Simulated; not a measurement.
# SnH2O2: results and run times by method

SnH2O2 has 5 atoms, and is taken here with a charge of −1 and with spin multiplicity 2. A run at the MP2/def2-TZVPP level (140 basis functions) needed 3.9 s, on 1 thread of an Intel Xeon Platinum 8488C (Sapphire Rapids). Every run below took under a minute.

Neighbour distances: Sn–O 2.08 to 2.10 Å, O–H 0.97 Å. Single points, run with an electronic-structure code. Settings: def2-TZVPP (140 functions); unrestricted; core potential. Each one ran with 1 thread of an Intel Xeon Platinum 8488C (Sapphire Rapids).

| Method | Energy (hartree) | Correlation energy (hartree) | Wall time | Notes |
| --- | --- | --- | --- | --- |
| PBE | −365.93993 | – | 2.6 s |  |
| r²SCAN | −366.10541 | – | 6.0 s |  |
| HF | −364.36192 | – | 2.5 s |  |
| B3LYP | −366.17444 | – | 3.9 s |  |
| ωB97M-V | −366.00201 | – | 11 s |  |
| MP2 | −365.17139 | −0.80946 | 3.9 s | 6 frozen orbitals |

No ratio to PBE is drawn for the higher levels, because of searches for a lower state.

The MP2 run was launched with `dft run run.yaml --threads 1 --pin off --max-ram 3480MiB --events-out events.jsonl --progress --plain --runs-dir runs`.

Each time is the wall time of a single run on a shared host, where other jobs can slow it. The program was a development build of December 2026, and later builds may differ in speed. Unless noted, its times include a search for a lower state from other starts. Results belong to these settings; their convergence is not shown here.
